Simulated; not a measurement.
# Sn8S15: results and run times by method

The system is a supercell of composition Sn8S15 with a charge of −1 per cell. A run at the HSE06 level (23 atoms, 1×1×1 shifted k mesh) took 66 s, on 8 threads of an Arm Neoverse V1, building on an earlier run. Every run below took under five minutes.

Cell: 23 atoms, edges of 7.264, 7.264 and 11.402 Å, angles of 90°, 90° and 120°, 22.65 Å³ per atom. Single points with forces, computed with an electronic-structure code. Settings: a 1×1×1 shifted k mesh; spin-polarised; total moment held. Hardware for each run: 8 threads of an Arm Neoverse V1.
- PBE (plane waves to 550 eV with PAW (an earlier set)): 8.6 s; gap 0.40 eV, largest force 0.026 eV/Å, net moment 1.00 μB
- r²SCAN (plane waves to 500 eV with PAW (an earlier set)): 12 s; gap 0.66 eV, largest force 0.345 eV/Å, net moment 1.00 μB
- HSE06 (plane waves to 420 eV with PAW (an earlier set); started from an earlier run; also populations, field gradients and analysis of states): 66 s; largest force 0.532 eV/Å

No ratio to PBE is drawn for r²SCAN or HSE06, since the runs differ in settings. At one k point in this cell, the results of HSE06 may be off.

The HSE06 run was launched with `dft run input.yaml --threads 8 --pin off --max-ram 18841MiB --backend cpu --events-out ev --progress --plain --runs-dir out`.

Each time is the wall time of a single run on a shared host, where other jobs can slow it. The times of the program are those of a development build of December 2026. With spin, its times can include a search for a lower state. Gaps lie between the cell's highest filled and lowest empty level on the k mesh. The 1×1×1 mesh is coarse, and a denser one would cost more. Results belong to these settings; their convergence is not shown here.
